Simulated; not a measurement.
# CH2NaOSi at 2 levels of theory: results, times and hardware

CH2NaOSi has 6 atoms, and is taken here with a charge of −1 and with spin multiplicity 1. A run at the r²SCAN-D4/def2-SVPD level (101 basis functions) took 1.5 s, on 2 threads of an Arm Neoverse V2. Every run below took under ten seconds.

Neighbour distances include: Na–Si 3.20 Å, Si–O 1.54 Å, Si–C 1.72 Å, Na–O 2.05 Å. Single points, run with an electronic-structure code. Each run used 2 threads of an Arm Neoverse V2.
- r²SCAN-D4 (def2-SVPD, 101 functions; no search from other starts): 1.5 s; energy −565.91285 hartree
- HF (STO-3G, 30 functions): 0.08 s; energy −557.39757 hartree

No ratio is drawn from the two times, since the runs differ in settings.

The r²SCAN-D4/def2-SVPD run was launched with `dft run input.yaml --threads 2 --pin off --max-ram 4350MiB --events-out events.jsonl --progress --plain --runs-dir runs`.

Each time is the wall time of a single run on a shared host, where other jobs can slow it. The program was a development build of December 2026, and later builds may differ in speed. Unless noted, its times include a search for a lower state from other starts. Results belong to these settings; their convergence is not shown here.
